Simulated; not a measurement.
# How long does CCSD(T) take for C5H8O2?

C5H8O2 (SMILES CC(C)C(=O)C=O) has 15 atoms, and is taken here as neutral and with spin multiplicity 1. A run at the CCSD(T)/def2-SVP level (138 basis functions) needed 28 s, on 4 threads of an Arm Neoverse V1. Every run below took under a minute.

Neighbour distances: C–O 1.20 to 1.21 Å, C–C 1.52 to 1.54 Å, C–H 1.10 to 1.12 Å. Single points, computed with an electronic-structure code. Hardware for each run: 4 threads of an Arm Neoverse V1.

| Method | Basis | Energy (hartree) | Correlation energy (hartree) | Wall time | Notes |
| --- | --- | --- | --- | --- | --- |
| MP2 | def2-TZVPP (329 functions) | −345.13306 | −1.28904 | 8.1 s | 7 frozen orbitals |
| CCSD(T) | def2-SVP (138 functions) | −344.58738 | −1.13891 | 28 s | 7 frozen orbitals |

No ratio is drawn from the two times, since the runs differ in settings.

Another geometry was used too. Neighbour distances: C–O 1.20 to 1.21 Å, C–C 1.51 to 1.54 Å, C–H 1.09 to 1.11 Å. Single point, run with an electronic-structure code. Settings: def2-SVP (138 functions); no search from other starts. r²SCAN-D4 took 1.7 s on 4 threads of an Arm Neoverse V1. Result: energy −345.32335 hartree.

The CCSD(T)/def2-SVP run was launched with `dft run input.yaml --threads 4 --pin off --max-ram 8700MiB --events-out events.jsonl --progress --plain --runs-dir runs`.

Each time is the wall time of a single run on a shared host, where other jobs can slow it. The program was a development build of December 2026, and later builds may differ in speed. Unless noted, its times include a search for a lower state from other starts. Results belong to these settings; their convergence is not shown here.
